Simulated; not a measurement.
# K16Ta16O47: results and run times by method

The system is a supercell of composition K16Ta16O47 with a charge of +2 per cell. A run at the HSE06 level (79 atoms, 1×1×1 k mesh) finished in 1.7 min, on 8 threads of an Intel Xeon Platinum 8488C (Sapphire Rapids). Every run below took under five minutes.

Cell: 79 atoms, edges of 11.379 Å, angles of 60°, 13.19 Å³ per atom. Single points with forces, run with an electronic-structure code. Settings: no spin polarisation. Each run used 8 threads of an Intel Xeon Platinum 8488C (Sapphire Rapids).
- PBE (plane waves to 420 eV with PAW (an earlier set); 1×1×1 shifted mesh): 12 s; gap 2.72 eV, largest force 0.269 eV/Å
- r²SCAN (plane waves to 500 eV with PAW (an earlier set); 1×1×1 mesh): 14 s; gap 2.95 eV, largest force 0.241 eV/Å
- HSE06 (plane waves to 420 eV with PAW (an earlier set); 1×1×1 mesh): 1.7 min; gap 3.97 eV, largest force 0.415 eV/Å

No ratio to PBE is drawn for r²SCAN or HSE06, since the runs differ in settings.

The HSE06 run was launched with `dft run input.yaml --threads 8 --pin off --max-ram 19783MiB --backend cpu --events-out ev --progress --plain --runs-dir out`.

Each time is the wall time of a single run on a host shared with other jobs, which makes it rough. The times of the program are those of a development build of December 2026. Gaps lie between the cell's highest filled and lowest empty level on the k mesh. Results belong to these settings; their convergence is not shown here.
